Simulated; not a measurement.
# What PBE and CCSD(T) cost for LiB7

LiB7 has 8 atoms, and is taken here with a charge of −1 and with spin multiplicity 2. A run at the CCSD(T)/def2-SVPD level (152 basis functions) finished in 78 s, on 4 threads of an Arm Neoverse V1, building on an earlier run.

Neighbour distances: B–B 1.59 to 1.70 Å, Li–B 2.17 to 2.33 Å. Single points, computed with an electronic-structure code. Settings: unrestricted; no search from other starts. Each run used 4 threads of an Arm Neoverse V1.

| Method | Basis | Energy (hartree) | Correlation energy (hartree) | Wall time | Notes |
| --- | --- | --- | --- | --- | --- |
| PBE-D4 | def2-TZVPD (276 functions) | −181.12717 | – | 12 s | started from an earlier run; also forces |
| B97M-V | def2-TZVPD (276 functions) | −181.53598 | – | 25 s | started from an earlier run |
| r²SCAN-D4 | def2-TZVPD (276 functions) | −181.29961 | – | 23 s | started from an earlier run |
| HF | STO-3G (40 functions) | −177.50702 | – | 0.25 s |  |
| B3LYP-D4 | def2-TZVPD (276 functions) | −181.42037 | – | 22 s | started from an earlier run |
| PBE0-D4 | def2-TZVPD (276 functions) | −181.15195 | – | 20 s | started from an earlier run |
| ωB97X-V | def2-TZVPD (276 functions) | −181.33503 | – | 55 s | started from an earlier run |
| MP2 | def2-TZVPD (276 functions) | −180.81817 | −0.75852 | 18 s | 7 frozen orbitals; started from an earlier run |
| CCSD(T) | def2-SVPD (152 functions) | −180.58786 | −0.70568 | 78 s | 7 frozen orbitals; started from an earlier run |

No ratio to PBE-D4/def2-TZVPD is drawn for the higher levels, since the runs differ in settings. The highest filled level lies above zero in at least one run, where the extra charge is then held only by the finite basis. ⟨S²⟩ of the unrestricted determinant reaches 1.90, against 0.75 for a pure spin state.

The CCSD(T)/def2-SVPD run was launched with `dft run in.yaml --threads 4 --pin off --events-out ev --progress --plain --max-ram 4787MiB`.

Each time is the wall time of a single run on a shared host, where other jobs can slow it. The times of the program are those of a development build of December 2026. The results hold for the settings shown, and need not be converged.
